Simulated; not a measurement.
What HF and r²SCAN cost for BSi2HS

BSi2HS (SMILES B=[Si]=[Si]=S) has 5 atoms, and is taken here as neutral and with spin multiplicity 1. A run at the r²SCAN-D4/def2-SVP level (73 basis functions) finished in 0.90 s, on 1 thread of an Intel Xeon 6975P-C (Granite Rapids). Every run below took under ten seconds.

Neighbour distances: Si–S 2.01 Å, Si–Si 2.18 Å, B–Si 1.80 Å, B–H 1.16 Å. Single points, computed with an electronic-structure code. Hardware for each run: 1 thread of an Intel Xeon 6975P-C (Granite Rapids).

Method     Basis                    Energy (hartree)  Wall time  Notes
r²SCAN-D4  def2-SVP (73 functions)  −1002.08300       0.90 s     no search from other starts
HF         STO-3G (33 functions)    −989.03695        0.26 s

No cost ratio is given, since the runs differ in settings.

The r²SCAN-D4/def2-SVP run was launched with:
    dft run input.yaml --threads 1 --pin off --max-ram 2610MiB --events-out events.jsonl --progress --plain --runs-dir runs

Times are wall-clock times, each measured once on a host shared with other jobs, which makes it rough. The times of the program are those of a development build of December 2026. Unless noted, its times include a search for a lower state from other starts. The results hold for the settings shown, and need not be converged.
